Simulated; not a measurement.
# Timings for SnN2H6: PBE, CCSD(T) and more

SnN2H6 has 9 atoms, and is taken here as neutral and with spin multiplicity 1. A run at the CCSD(T)/def2-TZVPP level (196 basis functions) finished in 74 s, on 4 threads of an Intel Xeon at 2.5 GHz. Every run below took under five minutes.

Neighbour distances: Sn–N 2.02 to 2.03 Å, Sn–H 1.70 to 1.71 Å, N–H 1.01 Å. The geometry need not be a minimum. Single points, run with an electronic-structure code. Settings: core potential. Each one ran with 4 threads of an Intel Xeon at 2.5 GHz.

| Method | Basis | Energy (hartree) | Correlation energy (hartree) | HOMO–LUMO gap (eV) | Wall time | Notes |
| --- | --- | --- | --- | --- | --- | --- |
| LDA | def2-TZVPP (196 functions) | −326.17979 | – | – | 1.5 s |  |
| PBE-D4 | def2-TZVPP (196 functions) | −327.31965 | – | – | 2.1 s |  |
| B97M-V | def2-TZVPP (196 functions) | −327.44487 | – | – | 7.0 s |  |
| r²SCAN-D4 | def2-TZVPP (196 functions) | −327.47759 | – | – | 3.4 s |  |
| B3LYP-D4 | def2-TZVPP (196 functions) | −327.54850 | – | – | 2.8 s |  |
| PBE0-D4 | def2-TZVPP (196 functions) | −327.33763 | – | 7.28 | 2.9 s |  |
| ωB97M-V | def2-TZVPP (196 functions) | −327.35662 | – | – | 7.5 s |  |
| PBE-QIDH | def2-TZVPP (196 functions) | −327.12530 | – | – | 6.5 s | 6 frozen orbitals |
| MP2 | def2-QZVPP (376 functions) | −326.81482 | −1.01934 | – | 21 s | 6 frozen orbitals |
| RPA@PBE | def2-TZVPP (196 functions) | −326.94014 | −1.19722 | – | 7.5 s | 6 frozen orbitals |
| CCSD(T) | def2-TZVPP (196 functions) | −326.60757 | −0.82027 | – | 74 s | 6 frozen orbitals |

With matching settings and hardware, PBE-QIDH/def2-TZVPP took about 3.2 times as long as PBE-D4/def2-TZVPP, RPA@PBE/def2-TZVPP about 3.6 times and CCSD(T)/def2-TZVPP about 36 times. No ratio to PBE-D4/def2-TZVPP is drawn for MP2/def2-QZVPP, since the runs differ in settings.

The CCSD(T)/def2-TZVPP run was launched with `dft run in.yaml --threads 4 --pin off --events-out ev --progress --plain --max-ram 9574MiB`.

Each time is the wall time of a single run on a host shared with other jobs, which makes it rough. The program was a development build of December 2026, and later builds may differ in speed. Unless noted, its times include a search for a lower state from other starts. Results belong to these settings; their convergence is not shown here.
